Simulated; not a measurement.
# C4H8O4Ti at 11 levels of theory: results, times and hardware

C4H8O4Ti (SMILES [CH3][Ti-]1([OH])([OH])[O]C=CC=[O+]1) has 17 atoms, and is taken here as neutral and with spin multiplicity 1. A run at the CCSD(T)/def2-TZVPP level (424 basis functions) took 37 s, on one NVIDIA H100 GPU and 4 threads of an AMD EPYC 7R13 (Zen 3). Every run below took under a minute.

Neighbour distances include: Ti–O 1.80 to 2.05 Å, Ti–C 2.07 Å, C–O 1.26 Å, C–C 1.39 Å. Single points, run with an electronic-structure code. Each run used one NVIDIA H100 GPU and 4 threads of an AMD EPYC 7R13 (Zen 3).

| Method | Basis | Energy (hartree) | Correlation energy (hartree) | HOMO–LUMO gap (eV) | Dipole (D) | Wall time | Notes |
| --- | --- | --- | --- | --- | --- | --- | --- |
| LDA | def2-TZVPP (424 functions) | −1302.36720 | – | 2.79 | – | 6.5 s |  |
| BLYP-D4 | def2-TZVPP (424 functions) | −1307.93589 | – | 2.92 | – | 5.5 s |  |
| B97M-V | def2-TZVPP (424 functions) | −1307.67699 | – | 3.50 | – | 7.0 s |  |
| r²SCAN-D4 | def2-TZVPP (424 functions) | −1307.72006 | – | 3.33 | 3.32 | 6.0 s | also forces |
| BHLYP-D4 | def2-TZVPP (424 functions) | −1307.68667 | – | 7.44 | – | 6.5 s |  |
| HSE06-D4 | def2-TZVPP (424 functions) | −1307.22958 | – | 4.43 | – | 6.0 s |  |
| PBE0-D4 | def2-TZVPP (424 functions) | −1307.26100 | – | 5.21 | – | 2.9 s |  |
| B2PLYP | def2-TZVPP (424 functions) | −1307.47243 | – | – | – | 7.5 s | 13 frozen orbitals |
| MP2 | def2-QZVPP (789 functions) | −1306.54821 | −2.18552 | – | – | 9.5 s | 13 frozen orbitals |
| RPA@PBE | def2-TZVPP (424 functions) | −1307.33398 | −3.17629 | – | – | 12 s | 13 frozen orbitals |
| CCSD(T) | def2-TZVPP (424 functions) | −1306.48395 | −2.15664 | – | – | 37 s | 13 frozen orbitals |

No ratio to LDA/def2-TZVPP is drawn for the higher levels, because of different settings or a GPU on a shared host.

The CCSD(T)/def2-TZVPP run was launched with `dft run in.yaml --threads 4 --pin off --events-out ev --progress --plain --max-ram 66560MiB --backend cuda --devices 0, --max-vram 37GiB`.

Each time is the wall time of a single run on a host shared with other jobs, which makes it rough. Other jobs may have used the GPU too. The program was a development build of December 2026, and later builds may differ in speed. Unless noted, its times include a search for a lower state from other starts. The results hold for the settings shown, and need not be converged.
